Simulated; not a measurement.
# The cost of calculations on C6H3BN2

C6H3BN2 (SMILES N#CC1=CC=C(C#N)B1) has 12 atoms, and is taken here as neutral and with spin multiplicity 1. A run at the CCSD(T)/def2-SVP level (141 basis functions) needed 33 s, on 2 threads of an Intel Xeon Platinum 8375C (Ice Lake). Every run below took under a minute.

Neighbour distances include: C–N 1.16 Å, C–C 1.36 to 1.49 Å, B–C 1.59 Å, C–H 1.09 Å. Single points, run with an electronic-structure code. Each one ran with 2 threads of an Intel Xeon Platinum 8375C (Ice Lake).

| Method | Basis | Energy (hartree) | Correlation energy (hartree) | Wall time | Notes |
| --- | --- | --- | --- | --- | --- |
| MP2 | def2-TZVPP (321 functions) | −363.96549 | −1.36273 | 14 s | 9 frozen orbitals |
| CCSD(T) | def2-SVP (141 functions) | −363.41473 | −1.22017 | 33 s | 9 frozen orbitals |

No ratio is drawn from the two times, since the runs differ in settings.

Another geometry was used too. Neighbour distances include: C–N 1.15 Å, C–C 1.35 to 1.47 Å, B–C 1.59 Å, C–H 1.08 Å. Single point, computed with an electronic-structure code. Settings: def2-SVP (141 functions); no search from other starts. r²SCAN-D4 took 2.4 s on 2 threads of an Intel Xeon Platinum 8375C (Ice Lake). Result: energy −364.21539 hartree, HOMO–LUMO gap 1.50 eV.

The CCSD(T)/def2-SVP run was launched with `dft run input.yaml --threads 2 --pin off --max-ram 5220MiB --events-out events.jsonl --progress --plain --runs-dir runs`.

Each time is the wall time of a single run on a host shared with other jobs, which makes it rough. The program was a development build of December 2026, and later builds may differ in speed. Unless noted, its times include a search for a lower state from other starts. Results belong to these settings; their convergence is not shown here.
